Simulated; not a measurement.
# The cost of calculations on TiSi2NH7OCl2

TiSi2NH7OCl2 has 14 atoms, and is taken here as neutral and with spin multiplicity 1. A run at the CCSD(T)/def2-TZVPP level (392 basis functions) finished in 13 s, on one NVIDIA H100 GPU and 4 threads of an AMD EPYC 7R13 (Zen 3).

Neighbour distances include: Ti–Cl 2.20 to 2.21 Å, Ti–Si 3.09 to 3.17 Å, Ti–O 1.76 Å, Ti–N 1.86 Å. The geometry need not be a minimum. Single points, computed with an electronic-structure code. Hardware for each run: one NVIDIA H100 GPU and 4 threads of an AMD EPYC 7R13 (Zen 3).

| Method | Basis | Energy (hartree) | Correlation energy (hartree) | HOMO–LUMO gap (eV) | Wall time | Notes |
| --- | --- | --- | --- | --- | --- | --- |
| BLYP-D4 | def2-TZVPP (392 functions) | −2483.45571 | – | – | 2.3 s |  |
| PBE-D4 | def2-TZVPP (392 functions) | −2482.40190 | – | – | 2.6 s |  |
| B97M-V | def2-TZVPP (392 functions) | −2482.80441 | – | – | 3.5 s |  |
| r²SCAN-D4 | def2-TZVPP (392 functions) | −2483.23623 | – | – | 2.9 s |  |
| B3LYP-D4 | def2-TZVPP (392 functions) | −2483.54997 | – | – | 2.7 s |  |
| PBE0-D4 | def2-TZVPP (392 functions) | −2482.53796 | – | 5.52 | 3.0 s |  |
| ωB97M-V | def2-TZVPP (392 functions) | −2483.21942 | – | – | 4.3 s |  |
| PBE-QIDH | def2-TZVPP (392 functions) | −2482.06144 | – | – | 3.9 s | 27 frozen orbitals |
| MP2 | def2-QZVPP (697 functions) | −2480.75282 | −1.65290 | – | 4.9 s | 27 frozen orbitals |
| RPA@PBE | def2-TZVPP (392 functions) | −2481.37661 | −2.49583 | – | 5.5 s | 27 frozen orbitals |
| CCSD(T) | def2-TZVPP (392 functions) | −2480.69856 | −1.66406 | – | 13 s | 27 frozen orbitals |

No ratio to PBE-D4/def2-TZVPP is drawn for the higher levels, because of different settings or a GPU on a shared host.

The CCSD(T)/def2-TZVPP run was launched with `dft run in.yaml --threads 4 --pin off --events-out ev --progress --plain --max-ram 46080MiB --backend cuda --devices 0, --max-vram 37GiB`.

Times are wall-clock times, each measured once on a host shared with other jobs, which makes it rough. Other jobs may have used the GPU too. The times of the program are those of a development build of December 2026. Unless noted, its times include a search for a lower state from other starts. The results hold for the settings shown, and need not be converged.
